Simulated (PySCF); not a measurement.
The cost of calculations on AlHSClF

AlHSClF has 5 atoms, and is taken here with a charge of −1 and with spin multiplicity 2. A run at the B2PLYP/6-311+G** level (118 basis functions) finished in 26 s in PySCF, on 1 thread of an Intel Xeon 6975P-C (Granite Rapids). Every run below took under five minutes.

Neighbour distances: Al–Cl 2.08 Å, Al–S 2.16 Å, Al–F 1.64 Å, S–H 1.35 Å. Single points, run with PySCF 2.14.0. Settings: unrestricted. Each run used 1 thread of an Intel Xeon 6975P-C (Granite Rapids).

Method  Basis                      Energy (hartree)  Wall time  Notes
PBE     6-311+G** (118 functions)  −1200.92934       21 s
SVWN5   6-311+G** (118 functions)  −1197.00791       12 s
M06-L   6-311+G** (118 functions)  −1201.46773       61 s
r²SCAN  6-311+G** (118 functions)  −1201.39151       47 s
HF      3-21G (50 functions)       −1193.07288       0.62 s
B3LYP   6-311+G** (118 functions)  −1201.57392       25 s
BHLYP   6-311+G** (118 functions)  −1201.47591       26 s
PBE0    6-311+G** (118 functions)  −1201.01554       24 s
B2PLYP  6-311+G** (118 functions)  −1201.04216       26 s       16 frozen orbitals

With matching settings and hardware, r²SCAN/6-311+G** took about 2.2 times as long as PBE/6-311+G**, PBE0/6-311+G** about 1.2 times and B2PLYP/6-311+G** about 1.2 times. The highest filled level lies above zero in at least one run, where the extra charge is then held only by the finite basis.

The B2PLYP/6-311+G** run was launched with:
    OMP_NUM_THREADS=1 python calc.py

Each time is the wall time of a single run on a shared host, where other jobs can slow it. Results belong to these settings; their convergence is not shown here.
